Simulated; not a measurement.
# Timings for NaIn2: PBE and r²SCAN

The system is a crystal of composition NaIn2. A relaxation of cell and atoms at the r²SCAN level (12 atoms, 6×6×6 k mesh) needed 4.5 min, on 1 thread of a virtual AMD Turin (Zen 5).

Starting cell: 12 atoms, space group Fd-3m, edges of 8.060 Å, angles of 60°, 30.85 Å³ per atom. Relaxations of cell and atoms, run with an electronic-structure code. Further output: fields on a grid. Settings: a 6×6×6 k mesh; no spin polarisation.

| Method | Basis | Relaxed volume (Å³/atom) | Gap (eV) | Wall time | Hardware |
| --- | --- | --- | --- | --- | --- |
| PBE | PAW, 420 eV | 30.54 | none | 1.9 min | 1 thread, Intel Xeon Platinum 8375C (Ice Lake) |
| r²SCAN | PAW, 500 eV | 29.54 | none | 4.5 min | 1 thread, virtual AMD Turin (Zen 5) |

No cost ratio is given, since the runs differ in hardware and settings.

The r²SCAN run was launched with `dft run input.yaml --threads 1 --pin off --max-ram 3072MiB --backend cpu --events-out ev --progress --plain --runs-dir out`.

Times are wall-clock times, each measured once on a host shared with other jobs, which makes it rough. The times of the program are those of a development build of December 2026. The results hold for the settings shown, and need not be converged.
